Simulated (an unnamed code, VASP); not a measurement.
Ti16SeO31 at 3 levels of theory: results, times and hardware

The system is a supercell of composition Ti16SeO31. A run at the HSE06 level (48 atoms, 1×1×1 shifted k mesh) finished in 24 s in the unnamed code, on one NVIDIA H100 GPU and 4 threads of an AMD EPYC 7R13 (Zen 3).

Cell: 48 atoms, edges of 9.183, 9.183 and 5.878 Å, angles of 90°, 10.33 Å³ per atom. Single points with forces, populations and analysis of states, run with the unnamed code. Settings: a 1×1×1 shifted k mesh; no spin polarisation; symmetry off. Each one ran with one NVIDIA H100 GPU and 4 threads of an AMD EPYC 7R13 (Zen 3).

Method  Basis        Gap (eV)  Largest force (eV/Å)  Wall time
r²SCAN  PAW, 500 eV  2.03      0.291                 11 s
HSE06   PAW, 420 eV  2.98      0.363                 24 s

No ratio is drawn from the two times, since the runs differ in settings.

Another structure of this composition: 48 atoms, edges of 7.136, 7.136 and 10.924 Å, angles of 71.5°, 71.5° and 80.1°, 10.39 Å³ per atom. Single point with forces, stress and populations, run with VASP 6.6.1. Settings: plane waves to 520 eV with PAW (O, Se, Ti_sv); a 2×2×1 k mesh; spin-polarised; PBE, with 1 MPI rank on an Intel Xeon (Emerald Rapids). Result: gap 1.63 eV, pressure 12.7 GPa, largest force 0.108 eV/Å.

The HSE06 run was launched with:
    dft run in.yaml --threads 4 --pin off --max-ram 61750MiB --runs-dir r --events-out ev --progress --plain --backend cuda --devices 0, --max-vram 37GiB

Each time is the wall time of a single run on a shared host, where other jobs can slow it. Other jobs may have used the GPU too. The unnamed code was a development build of December 2026, and later builds may differ in speed. Gaps lie between the cell's highest filled and lowest empty level on the k mesh. The 1×1×1 mesh is coarse, and a denser one would cost more. The results hold for the settings shown, and need not be converged.
